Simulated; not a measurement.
# CsPO3: results and run times by method

The system is a crystal of composition CsPO3. A run at the r²SCAN level (20 atoms, 4×6×2 k mesh) finished in 77 s, on 1 thread of an Intel Xeon 6975P-C (Granite Rapids). Every run below took under five minutes.

Cell: 20 atoms, space group P2_1/c, edges of 6.813, 4.305 and 13.805 Å, angles of 90°, 113.6° and 90°, 18.55 Å³ per atom. Single points with forces and stress, computed with an electronic-structure code. Settings: no spin polarisation.

| Method | Basis | k mesh | Gap (eV) | Pressure (GPa) | Largest force (eV/Å) | Wall time | Hardware | Notes |
| --- | --- | --- | --- | --- | --- | --- | --- | --- |
| PBE | PAW, 420 eV | 4×4×2 | 5.47 | 4.2 | 0.957 | 37 s | 1 thread, Intel Xeon Platinum 8375C (Ice Lake) |  |
| r²SCAN | PAW, 500 eV | 4×6×2 | 6.12 | 0.7 | 0.184 | 77 s | 1 thread, Intel Xeon 6975P-C (Granite Rapids) | also populations, fields on a grid and field gradients |

No ratio is drawn from the two times, since the runs differ in hardware and settings.

The r²SCAN run was launched with `dft run input.yaml --threads 1 --pin off --max-ram 2560MiB --backend cpu --events-out ev --progress --plain --runs-dir out`.

Each time is the wall time of a single run on a host shared with other jobs, which makes it rough. The times of the program are those of a development build of December 2026. Gaps are read on the k mesh, which can miss the band edges. The results hold for the settings shown, and need not be converged.
